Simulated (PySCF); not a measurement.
# C2H2BCl2N at 4 levels of theory: results, times and hardware

C2H2BCl2N (SMILES N#CCB(Cl)Cl) has 8 atoms, and is taken here as neutral and with spin multiplicity 1. An NMR calculation at the B3LYP/pcSseg-2 level (258 basis functions) took 49 s in PySCF, on 1 thread of an Arm Neoverse N1. Every run below took under a minute.

Neighbour distances include: B–Cl 1.74 to 1.75 Å, C–N 1.16 Å, C–C 1.45 Å, B–C 1.58 Å. NMR calculations, run with PySCF 2.14.0 (with in-house routines). Settings: pcSseg-2 (258 functions); density fitting.
- LDA: 45 s on 1 thread of an Arm Neoverse N1; mean C shielding 108.0 ppm, mean H shielding 28.12 ppm, HOMO–LUMO gap 4.97 eV
- PBE: 57 s on 1 thread of an Arm Neoverse N1; mean C shielding 109.9 ppm, mean H shielding 28.57 ppm, HOMO–LUMO gap 5.04 eV
- B3LYP: 49 s on 1 thread of an Arm Neoverse N1; mean C shielding 109.4 ppm, mean H shielding 28.89 ppm, HOMO–LUMO gap 6.92 eV
- PBE0: 27 s on 1 thread of an Arm Neoverse V1; mean C shielding 113.4 ppm, mean H shielding 28.74 ppm, HOMO–LUMO gap 7.36 eV

With matching settings and hardware, B3LYP took about 0.85 times as long as PBE. A ratio under one can come from fewer iterations or a quieter host. No ratio to PBE is drawn for PBE0, since the runs differ in hardware.

Times are wall-clock times, each measured once on a shared host, where other jobs can slow it. The results hold for the settings shown, and need not be converged.
